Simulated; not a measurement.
# P3Se7 at 2 levels of theory: results, times and hardware

P3Se7 has 10 atoms, and is taken here with a charge of +1 and with spin multiplicity 1. A run at the PBE0-D4/def2-TZVP level (447 basis functions) took 92 s, on 6 threads of an Intel Xeon at 2.5 GHz. Every run below took under five minutes.

Neighbour distances: Se–Se 2.32 to 2.91 Å, P–Se 2.10 to 2.35 Å, P–P 2.28 Å. Single points, run with an electronic-structure code. Settings: def2-TZVP (447 functions); no search from other starts. Each run used 6 threads of an Intel Xeon at 2.5 GHz.

| Method | Energy (hartree) | HOMO–LUMO gap (eV) | Wall time | Notes |
| --- | --- | --- | --- | --- |
| PBE-D4 | −17831.99359 | 0.19 | 25 s | started from an earlier run |
| PBE0-D4 | −17832.55137 | 1.34 | 92 s |  |

No ratio is drawn from the two times, since the runs differ in settings.

The PBE0-D4 run was launched with `dft run in.yaml --threads 6 --pin off --events-out ev --progress --plain --max-ram 7833MiB`.

Times are wall-clock times, each measured once on a shared host, where other jobs can slow it. The times of the program are those of a development build of December 2026. Results belong to these settings; their convergence is not shown here.
